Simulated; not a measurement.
# CFNSi: results and run times by method

CFNSi has 4 atoms, and is taken here as neutral and with spin multiplicity 3, which need not be its ground state. A run at the PBE0/def2-TZVPD level (157 basis functions) finished in 3.3 s, on 2 threads of an Arm Neoverse V2.

Neighbour distances: Si–F 1.60 Å, Si–N 1.77 Å, C–N 1.18 Å. Single point, computed with an electronic-structure code. Settings: def2-TZVPD (157 functions); unrestricted. PBE0 took 3.3 s on 2 threads of an Arm Neoverse V2. Result: energy −481.86713 hartree.

Another geometry was used too. Neighbour distances: Si–F 1.62 Å, Si–N 1.75 Å, C–N 1.17 Å. Single point, run with an electronic-structure code. Settings: def2-SVP (60 functions); unrestricted; no search from other starts. r²SCAN-D4 took 1.4 s on 2 threads of an Arm Neoverse V2. Result: energy −481.73144 hartree.

The PBE0/def2-TZVPD run was launched with `dft run input.yaml --threads 2 --pin off --max-ram 4350MiB --events-out events.jsonl --progress --plain --runs-dir runs`.

Times are wall-clock times, each measured once on a shared host, where other jobs can slow it. The program was a development build of December 2026, and later builds may differ in speed. Unless noted, its times include a search for a lower state from other starts. The results hold for the settings shown, and need not be converged.
